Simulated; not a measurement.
What HF and r²SCAN cost for C2H4FSn

C2H4FSn (SMILES C[CH]=[Sn+][F]) has 8 atoms, and is taken here with a charge of +1 and with spin multiplicity 1. A run at the r²SCAN-D4/def2-SVP level (88 basis functions) needed 2.8 s, on 1 thread of an Arm Neoverse V1. Every run below took under ten seconds.

Neighbour distances: Sn–F 2.04 Å, Sn–C 2.49 Å, C–C 1.41 Å, C–H 1.09 to 1.15 Å. Single points, run with an electronic-structure code. Each run used 1 thread of an Arm Neoverse V1.

Method     Basis                    Energy (hartree)  Wall time  Notes
r²SCAN-D4  def2-SVP (88 functions)  −392.28835        2.8 s      no search from other starts; core potential
HF         STO-3G (46 functions)    −6138.17936       0.72 s

No ratio is drawn from the two times, since the runs differ in settings.

The r²SCAN-D4/def2-SVP run was launched with:
    dft run input.yaml --threads 1 --pin off --max-ram 2610MiB --events-out events.jsonl --progress --plain --runs-dir runs

Each time is the wall time of a single run on a shared host, where other jobs can slow it. The program was a development build of December 2026, and later builds may differ in speed. Unless noted, its times include a search for a lower state from other starts. The results hold for the settings shown, and need not be converged.
